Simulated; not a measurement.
How long does PBE0 take for C4H6CdI2N6?

C4H6CdI2N6 has 19 atoms, and is taken here with a charge of −1 and with spin multiplicity 2. A run at the PBE0-D4/def2-SVP level (253 basis functions) took 32 s, on 6 threads of an Intel Xeon at 2.5 GHz. Every run below took under a minute.

Neighbour distances include: Cd–I 2.72 Å, Cd–N 2.39 Å, N–N 1.31 to 1.34 Å, C–N 1.36 to 1.37 Å. Single points, run with an electronic-structure code. Settings: def2-SVP (253 functions); unrestricted; no search from other starts; core potential. Hardware for each run: 6 threads of an Intel Xeon at 2.5 GHz.

Method   Energy (hartree)  Wall time  Notes
PBE-D4   −1246.84155       39 s       started from an earlier run
HF       −1241.43394       36 s       started from an earlier run
PBE0-D4  −1246.87869       32 s

No ratio to PBE-D4 is drawn for PBE0-D4, since the runs differ in settings. The highest filled level lies above zero in at least one run, where the extra charge is then held only by the finite basis. ⟨S²⟩ of the unrestricted determinant reaches 1.03, against 0.75 for a pure spin state.

The PBE0-D4 run was launched with:
    dft run in.yaml --threads 6 --pin off --events-out ev --progress --plain --max-ram 7833MiB

Times are wall-clock times, each measured once on a host shared with other jobs, which makes it rough. The program was a development build of December 2026, and later builds may differ in speed. Results belong to these settings; their convergence is not shown here.
